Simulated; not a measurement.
# Yb2NbP3 at 2 levels of theory: results, times and hardware

The system is a crystal of composition Yb2NbP3. A run at the r²SCAN level (6 atoms, 10×10×10 k mesh) needed 5.9 min, on 1 thread of an Arm Neoverse N1. Every run below took under ten minutes.

Cell: 6 atoms, space group Immm, edges of 6.631 Å, angles of 146.9°, 132.3° and 59.3°, 19.45 Å³ per atom. Single points with forces and stress, computed with an electronic-structure code. Settings: a 10×10×10 k mesh; no spin polarisation. Each one ran with 1 thread of an Arm Neoverse N1.

| Method | Basis | Gap (eV) | Pressure (GPa) | Largest force (eV/Å) | Wall time | Notes |
| --- | --- | --- | --- | --- | --- | --- |
| PBE | PAW, 420 eV | none | 0.0 | 0.001 | 7.6 min | also bands on a path, DOS, Bader charges, populations and fields on a grid |
| r²SCAN | PAW, 500 eV | none | −0.3 | 0.027 | 5.9 min |  |

No ratio is drawn from the two times, since the runs differ in settings.

The r²SCAN run was launched with `dft run input.yaml --threads 1 --pin off --max-ram 2560MiB --backend cpu --events-out ev --progress --plain --runs-dir out`.

Times are wall-clock times, each measured once on a shared host, where other jobs can slow it. The program was a development build of December 2026, and later builds may differ in speed. The results hold for the settings shown, and need not be converged.
